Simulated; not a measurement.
# How long does HSE06 take for B23O36?

The system is a supercell of composition B23O36 with a charge of −1 per cell. A run at the HSE06 level (59 atoms, 1×1×1 shifted k mesh) finished in 8.3 s, on one NVIDIA H100 GPU and 2 threads of an AMD EPYC 7R13 (Zen 3), building on an earlier run. Every run below took under ten seconds.

Cell: 59 atoms, edges of 11.257, 11.257 and 9.429 Å, angles of 131.3°, 131.3° and 84°, 9.29 Å³ per atom. Single points with forces, run with an electronic-structure code. Settings: no spin polarisation. Hardware for each run: one NVIDIA H100 GPU and 2 threads of an AMD EPYC 7R13 (Zen 3).

| Method | Basis | k mesh | Gap (eV) | Largest force (eV/Å) | Wall time | Notes |
| --- | --- | --- | --- | --- | --- | --- |
| PBEsol | PAW (an earlier set), 420 eV | 2×2×2 shifted | 4.39 | 0.054 | 5.7 s | started from an earlier run; also populations and analysis of states |
| r²SCAN | PAW (an earlier set), 500 eV | 1×1×1 shifted | 5.15 | 0.332 | 5.1 s |  |
| HSE06 | PAW (an earlier set), 420 eV | 1×1×1 shifted | 6.89 | 0.620 | 8.3 s | started from an earlier run; also populations and analysis of states |

No ratio to PBEsol is drawn for r²SCAN or HSE06, since the runs differ in settings.

Each time is the wall time of a single run on a shared host, where other jobs can slow it. Other jobs may have used the GPU too. The program was a development build of December 2026, and later builds may differ in speed. Gaps lie between the cell's highest filled and lowest empty level on the k mesh. The 1×1×1 and 2×2×2 meshes are coarse, and a denser one would cost more. Results belong to these settings; their convergence is not shown here.
